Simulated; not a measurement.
# How long does CCSD(T) take for C2H3OS?

C2H3OS has 7 atoms, and is taken here with a charge of +1 and with spin multiplicity 1. A run at the CCSD(T)/def2-TZVPP level (177 basis functions) needed 42 s, on 2 threads of an Arm Neoverse V2. Every run below took under a minute.

Neighbour distances include: S–O 1.60 Å, C–S 1.73 Å, C–C 1.30 Å, O–H 0.97 Å. Single points, run with an electronic-structure code. Settings: def2-TZVPP (177 functions). Each run used 2 threads of an Arm Neoverse V2.
- PBE-D4: 1.8 s; energy −550.79947 hartree
- r²SCAN-D4: 3.6 s; energy −551.03010 hartree
- B3LYP-D4: 2.9 s; energy −551.15873 hartree
- PBE0-D4: 2.6 s; energy −550.82942 hartree, HOMO–LUMO gap 8.10 eV
- ωB97M-V: 8.0 s; energy −551.06324 hartree
- CCSD(T) (8 frozen orbitals): 42 s; energy −550.36117 hartree, correlation energy −0.76830 hartree

With matching settings and hardware, r²SCAN-D4 took about 2.0 times as long as PBE-D4, ωB97M-V about 4.6 times and CCSD(T) about 24 times.

The CCSD(T) run was launched with `dft run in.yaml --threads 2 --pin off --events-out ev --progress --plain --max-ram 4352MiB`.

Times are wall-clock times, each measured once on a host shared with other jobs, which makes it rough. The times of the program are those of a development build of December 2026. Unless noted, its times include a search for a lower state from other starts. The results hold for the settings shown, and need not be converged.
